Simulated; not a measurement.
# The cost of calculations on C3H9NOSi

C3H9NOSi (SMILES C=C(C)[SiH](N)O) has 15 atoms, and is taken here as neutral and with spin multiplicity 1. A run at the CCSD(T)/def2-SVP level (133 basis functions) took 14 s, on 4 threads of an Arm Neoverse V2.

Neighbour distances include: Si–O 1.68 Å, Si–N 1.72 Å, Si–C 1.87 Å, C–C 1.34 to 1.50 Å. Single points, computed with an electronic-structure code. Each one ran with 4 threads of an Arm Neoverse V2.
- MP2 (def2-TZVPP, 323 functions; 10 frozen orbitals): 5.7 s; energy −538.35638 hartree, correlation energy −1.07824 hartree
- CCSD(T) (def2-SVP, 133 functions; 10 frozen orbitals): 14 s; energy −537.82728 hartree, correlation energy −0.95303 hartree

No cost ratio is given, since the runs differ in settings.

Another geometry was used too. Neighbour distances include: Si–O 1.63 Å, Si–N 1.73 Å, Si–C 1.89 Å, C–C 1.33 to 1.50 Å. Single point, computed with an electronic-structure code. Settings: def2-SVP (133 functions); no search from other starts. r²SCAN-D4 took 1.4 s on 4 threads of an Arm Neoverse V2. Result: energy −538.80848 hartree.

The CCSD(T)/def2-SVP run was launched with `dft run input.yaml --threads 4 --pin off --max-ram 7830MiB --events-out events.jsonl --progress --plain --runs-dir runs`.

Times are wall-clock times, each measured once on a host shared with other jobs, which makes it rough. The program was a development build of December 2026, and later builds may differ in speed. Unless noted, its times include a search for a lower state from other starts. Results belong to these settings; their convergence is not shown here.
